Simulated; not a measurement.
# How long does CCSD(T) take for CH2FMg?

CH2FMg has 5 atoms, and is taken here as neutral and with spin multiplicity 2. A run at the CCSD(T)/def2-TZVPP level (122 basis functions) needed 21 s, on 2 threads of an Intel Xeon 6975P-C (Granite Rapids). Every run below took under a minute.

Neighbour distances: Mg–F 2.20 Å, Mg–C 2.03 Å, F–H 0.93 Å, C–H 1.09 Å. Single points, run with an electronic-structure code. Settings: def2-TZVPP (122 functions); unrestricted. Each one ran with 2 threads of an Intel Xeon 6975P-C (Granite Rapids).
- PBE-D4: 2.9 s; energy −338.85900 hartree
- r²SCAN-D4: 4.8 s; energy −339.04447 hartree
- B3LYP-D4: 3.3 s; energy −339.16032 hartree
- PBE0-D4: 3.4 s; energy −338.88366 hartree
- ωB97M-V: 11 s; energy −339.06637 hartree
- CCSD(T) (3 frozen orbitals): 21 s; energy −338.63610 hartree, correlation energy −0.60335 hartree

No ratio to PBE-D4 is drawn for the higher levels, because of different settings or searches for a lower state. ⟨S²⟩ of the unrestricted determinant reaches 1.74, against 0.75 for a pure spin state.

The CCSD(T) run was launched with `dft run in.yaml --threads 2 --pin off --events-out ev --progress --plain --max-ram 4352MiB`.

Each time is the wall time of a single run on a shared host, where other jobs can slow it. The times of the program are those of a development build of December 2026. Unless noted, its times include a search for a lower state from other starts. The results hold for the settings shown, and need not be converged.
